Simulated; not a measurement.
# Pb3S5 at 8 levels of theory: results, times and hardware

Pb3S5 has 8 atoms, and is taken here as neutral and with spin multiplicity 1. A run at the CCSD(T)/def2-SVP level (168 basis functions) took 87 s, on 4 threads of an Arm Neoverse V2, building on an earlier run. Every run below took under five minutes.

Neighbour distances: Pb–Pb 3.49 Å, Pb–S 2.57 to 2.86 Å, S–S 2.11 to 2.13 Å. Single points, run with an electronic-structure code. Settings: no search from other starts; core potential; started from an earlier run. Each run used 4 threads of an Arm Neoverse V2.

| Method | Basis | Energy (hartree) | Correlation energy (hartree) | HOMO–LUMO gap (eV) | Dipole (D) | Wall time | Notes |
| --- | --- | --- | --- | --- | --- | --- | --- |
| LDA | def2-TZVP (335 functions) | −2562.39432 | – | 2.20 | – | 4.4 s |  |
| PBE-D4 | def2-TZVP (335 functions) | −2569.24450 | – | 2.24 | 4.13 | 10 s | also forces |
| r²SCAN-D4 | def2-TZVP (335 functions) | −2570.10073 | – | 2.54 | – | 19 s |  |
| BHLYP-D4 | def2-TZVP (335 functions) | −2569.59408 | – | 5.22 | – | 19 s |  |
| PBE0-D4 | def2-TZVP (335 functions) | −2569.27884 | – | 3.79 | – | 24 s |  |
| B2PLYP | def2-TZVP (335 functions) | −2568.63229 | – | – | – | 30 s | 37 frozen orbitals |
| MP2 | def2-TZVP (335 functions) | −2565.53073 | −2.07396 | – | – | 23 s | 37 frozen orbitals |
| CCSD(T) | def2-SVP (168 functions) | −2563.77516 | −1.02414 | – | – | 87 s | 37 frozen orbitals |

No ratio to PBE-D4/def2-TZVP is drawn for the higher levels, since the runs differ in settings.

The CCSD(T)/def2-SVP run was launched with `dft run in.yaml --threads 4 --pin off --events-out ev --progress --plain --max-ram 4787MiB`.

Times are wall-clock times, each measured once on a shared host, where other jobs can slow it. The times of the program are those of a development build of December 2026. Results belong to these settings; their convergence is not shown here.
